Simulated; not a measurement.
# AlSiNH4ClF at 4 levels of theory: results, times and hardware

AlSiNH4ClF (SMILES [F][Al]([Cl])[NH][SiH3]) has 9 atoms, and is taken here as neutral and with spin multiplicity 1. A run at the CCSD(T)/def2-SVP level (102 basis functions) took 5.4 s, on 2 threads of an Intel Xeon Platinum 8259CL (Cascade Lake). Every run below took under a minute.

Neighbour distances include: Al–Cl 2.08 Å, Al–F 1.66 Å, Si–N 1.75 Å, Al–N 1.77 Å. Single points, run with an electronic-structure code. Each run used 2 threads of an Intel Xeon Platinum 8259CL (Cascade Lake).

| Method | Basis | Energy (hartree) | Correlation energy (hartree) | HOMO–LUMO gap (eV) | Dipole (D) | Wall time | Notes |
| --- | --- | --- | --- | --- | --- | --- | --- |
| PBE0 | def2-TZVPD (245 functions) | −1148.88561 | – | 6.94 | 1.74 | 10 s | also forces |
| MP2 | def2-TZVPP (244 functions) | −1147.74239 | −0.84619 | – | – | 6.0 s | 17 frozen orbitals |
| CCSD(T) | def2-SVP (102 functions) | −1147.05104 | −0.70094 | – | – | 5.4 s | 17 frozen orbitals |

No ratio to PBE0/def2-TZVPD is drawn for MP2/def2-TZVPP or CCSD(T)/def2-SVP, since the runs differ in settings.

Another geometry was used too. Neighbour distances include: Al–Cl 2.02 Å, Al–F 1.65 Å, Si–N 1.75 Å, Al–N 1.79 Å. Single point, run with an electronic-structure code. Settings: def2-SVP (102 functions); no search from other starts. r²SCAN-D4 took 1.8 s on 2 threads of an Intel Xeon Platinum 8259CL (Cascade Lake). Result: energy −1148.73729 hartree.

The CCSD(T)/def2-SVP run was launched with `dft run input.yaml --threads 2 --pin off --max-ram 4350MiB --events-out events.jsonl --progress --plain --runs-dir runs`.

Each time is the wall time of a single run on a host shared with other jobs, which makes it rough. The times of the program are those of a development build of December 2026. Unless noted, its times include a search for a lower state from other starts. The results hold for the settings shown, and need not be converged.
